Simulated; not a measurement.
# The cost of calculations on C8H18

C8H18 (SMILES CC(C)C(C)C(C)C) has 26 atoms, and is taken here as neutral and with spin multiplicity 1. A run at the MP2/cc-pVTZ level (484 basis functions) took 24 s, on 4 threads of an Arm Neoverse V2. Every run below took under a minute.

Neighbour distances: C–C 1.53 to 1.55 Å, C–H 1.09 to 1.10 Å. Single points, computed with an electronic-structure code. Each run used 4 threads of an Arm Neoverse V2.

| Method | Basis | Energy (hartree) | Dipole (D) | Wall time | Notes |
| --- | --- | --- | --- | --- | --- |
| PBE-D4 | def2-TZVPP | −315.37198 | 0.19 | 11 s | also forces |
| r²SCAN-D4 | def2-TZVPP | −315.61712 | 0.18 | 18 s | also forces |
| B3LYP-D4 | def2-TZVPP | −315.86535 | 0.18 | 18 s | also forces |
| PBE0-D4 | def2-TZVPP | −315.43701 | 0.19 | 17 s | also forces |
| ωB97M-V | def2-TZVPP | −315.62370 | 0.19 | 43 s | also forces |
| B2PLYP | def2-TZVPP | −315.49995 | – | 33 s |  |
| MP2 | cc-pVTZ (484 functions) | −314.96241 | – | 24 s |  |

With matching settings and hardware, r²SCAN-D4/def2-TZVPP took about 1.7 times as long as PBE-D4/def2-TZVPP, and ωB97M-V/def2-TZVPP about 4.0 times. No ratio to PBE-D4/def2-TZVPP is drawn for B2PLYP/def2-TZVPP or MP2/cc-pVTZ, since the runs differ in settings.

Another geometry was used too. Neighbour distances: C–C 1.52 to 1.55 Å, C–H 1.09 to 1.10 Å. Single points, run with an electronic-structure code. Settings: STO-3G (58 functions). Each one ran with 1 thread of an Arm Neoverse V1.

| Method | Energy (hartree) | Correlation energy (hartree) | HOMO–LUMO gap (eV) | Wall time | Notes |
| --- | --- | --- | --- | --- | --- |
| HF | −309.77028 | – | 25.61 | 1.1 s |  |
| MRCISD+Q(4,3) | −310.30990 | – | – | 9.6 s |  |
| CCSD(T) | −310.32625 | −0.55597 | – | 3.6 s | 8 frozen orbitals |

With matching settings and hardware, MRCISD+Q(4,3) took about 8.5 times as long as HF. No ratio to HF is drawn for CCSD(T), since the runs differ in settings.

The MP2/cc-pVTZ run was launched with `dft run input.yaml --threads 4 --pin off --max-ram 11264MiB --backend cpu --events-out ev --progress --plain --runs-dir out`.

Each time is the wall time of a single run on a host shared with other jobs, which makes it rough. The times of the program are those of a development build of December 2026. Unless noted, its times include a search for a lower state from other starts. The results hold for the settings shown, and need not be converged.
